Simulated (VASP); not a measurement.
The cost of calculations on Sn32Te33

The system is a supercell of composition Sn32Te33. A run at the r²SCAN level (65 atoms, 1×1×1 shifted k mesh) needed 9.6 min in VASP, on one NVIDIA H100 GPU and 1 MPI rank on an AMD EPYC 7R13 (Zen 3).

Cell: 65 atoms, edges of 12.569 Å, angles of 90°, 30.55 Å³ per atom. Single points with forces and stress, computed with VASP 6.6.1. Settings: plane waves to 520 eV with PAW (Sn_d, Te); a 1×1×1 shifted k mesh; no spin polarisation; symmetry off. Each one ran with one NVIDIA H100 GPU and 1 MPI rank on an AMD EPYC 7R13 (Zen 3).

Method  Gap (eV)  Pressure (GPa)  Largest force (eV/Å)  Wall time
PBEsol  0.50      1.9             0.179                 3.1 min
r²SCAN  0.63      3.9             0.397                 9.6 min

No ratio is drawn from the two times, since the runs differ in settings. From PBEsol to r²SCAN the gap goes from 0.50 to 0.63 eV. The time of r²SCAN includes a first step with PBE, which took 2.5 min.

Each step of the r²SCAN run was launched with:
    mpirun -np 1 vasp_std > vasp.out

Times are wall-clock times, each measured once on a host shared with other jobs, which makes it rough. Other jobs may have used the GPU too. Gaps lie between the cell's highest filled and lowest empty level on the k mesh. The results hold for the settings shown, and need not be converged.
